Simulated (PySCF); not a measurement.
# C8H8F6: results and run times by method

C8H8F6 (SMILES C=C1CCC(C(F)(F)F)C1C(F)(F)F) has 22 atoms, and is taken here as neutral and with spin multiplicity 1. An NMR calculation at the PBE0/pcSseg-1 level (278 basis functions) took 32 s in PySCF, on 2 threads of an AMD EPYC 9R45 (Zen 5).

Neighbour distances: C–F 1.33 to 1.34 Å, C–C 1.33 to 1.54 Å, C–H 1.09 to 1.10 Å. NMR calculations, run with PySCF 2.14.0 (with in-house routines). Settings: pcSseg-1 (278 functions); density fitting. Each one ran with 2 threads of an AMD EPYC 9R45 (Zen 5).
- KT3: 37 s; mean C shielding 98.3 ppm, mean H shielding 28.16 ppm, HOMO–LUMO gap 5.11 eV
- PBE0 (also field gradients and fields on a grid): 32 s; mean C shielding 97.2 ppm, mean H shielding 28.04 ppm, HOMO–LUMO gap 7.21 eV

No cost ratio is given, since the runs differ in settings.

Each time is the wall time of a single run on a shared host, where other jobs can slow it. Results belong to these settings; their convergence is not shown here.
